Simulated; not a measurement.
# C16H11NS at 2 levels of theory: results, times and hardware

C16H11NS (SMILES c1ccc(-n2ccc3c4ccsc4ccc32)cc1) has 29 atoms, and is taken here as neutral and with spin multiplicity 1. A run at the r²SCAN-D4/def2-SVP level (311 basis functions) needed 2.8 s, on 8 threads of an Intel Xeon 6975P-C (Granite Rapids). Every run below took under ten seconds.

Neighbour distances: C–S 1.73 to 1.74 Å, C–N 1.37 to 1.40 Å, C–C 1.35 to 1.42 Å, C–H 1.07 to 1.08 Å. Single points, run with an electronic-structure code. Hardware for each run: 8 threads of an Intel Xeon 6975P-C (Granite Rapids).
- r²SCAN-D4 (def2-SVP, 311 functions; no search from other starts): 2.8 s; energy −1068.27912 hartree, HOMO–LUMO gap 3.54 eV
- HF (STO-3G, 105 functions): 0.77 s; energy −1051.79171 hartree

No cost ratio is given, since the runs differ in settings.

The r²SCAN-D4/def2-SVP run was launched with `dft run input.yaml --threads 8 --pin off --max-ram 20880MiB --events-out events.jsonl --progress --plain --runs-dir runs`.

Times are wall-clock times, each measured once on a shared host, where other jobs can slow it. The program was a development build of December 2026, and later builds may differ in speed. Unless noted, its times include a search for a lower state from other starts. Results belong to these settings; their convergence is not shown here.
